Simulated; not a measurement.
C2H2ClIn at 2 levels of theory: results, times and hardware

C2H2ClIn (SMILES C#[C][InH][Cl]) has 6 atoms, and is taken here as neutral and with spin multiplicity 3, which need not be its ground state. A run at the B2GP-PLYP/ANO-RCC-VTZP level (190 basis functions) needed 2.4 min, on 2 threads of an AMD EPYC 7R13 (Zen 3). Every run below took under five minutes.

Neighbour distances include: In–Cl 2.33 Å, In–C 2.08 Å, C–C 1.28 Å, In–H 1.72 Å. The geometry need not be a minimum. Single point with forces, computed with an electronic-structure code. Settings: def2-SVPD (115 functions); unrestricted; core potential. BLYP took 18 s on 2 threads of an AMD EPYC 7R13 (Zen 3). Result: energy −727.28485 hartree, dipole 3.16 D.

Another geometry was used too. Neighbour distances include: In–Cl 2.49 Å, In–C 2.04 Å, C–C 1.15 Å, In–H 1.86 Å. The geometry need not be a minimum. Single point with forces, run with an electronic-structure code. Settings: ANO-RCC-VTZP (190 functions); unrestricted. B2GP-PLYP (25 frozen orbitals) took 2.4 min on 2 threads of an AMD EPYC 7R13 (Zen 3). Result: energy −6418.74339 hartree.

The B2GP-PLYP/ANO-RCC-VTZP run was launched with:
    dft run in.yaml --threads 2 --pin off --events-out ev --progress --plain --max-ram 20480MiB --backend cpu

Times are wall-clock times, each measured once on a host shared with other jobs, which makes it rough. The program was a development build of December 2026, and later builds may differ in speed. Unless noted, its times include a search for a lower state from other starts. The results hold for the settings shown, and need not be converged.
